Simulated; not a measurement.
# The cost of calculations on BSiH2F2

BSiH2F2 (SMILES F[B][SiH2]F) has 6 atoms, and is taken here as neutral and with spin multiplicity 2. A run at the r²SCAN-D4/def2-SVP level (70 basis functions) finished in 1.5 s, on 2 threads of an Intel Xeon Platinum 8259CL (Cascade Lake). Every run below took under ten seconds.

Neighbour distances: Si–F 1.62 Å, B–Si 1.94 Å, B–F 1.30 Å, Si–H 1.47 Å. Single points, run with an electronic-structure code. Settings: unrestricted. Each run used 2 threads of an Intel Xeon Platinum 8259CL (Cascade Lake).
- r²SCAN-D4 (def2-SVP, 70 functions; no search from other starts): 1.5 s; energy −514.84467 hartree
- HF (STO-3G, 26 functions): 0.18 s; energy −507.19850 hartree

No ratio is drawn from the two times, since the runs differ in settings.

The r²SCAN-D4/def2-SVP run was launched with `dft run input.yaml --threads 2 --pin off --max-ram 4350MiB --events-out events.jsonl --progress --plain --runs-dir runs`.

Times are wall-clock times, each measured once on a host shared with other jobs, which makes it rough. The program was a development build of December 2026, and later builds may differ in speed. Unless noted, its times include a search for a lower state from other starts. The results hold for the settings shown, and need not be converged.
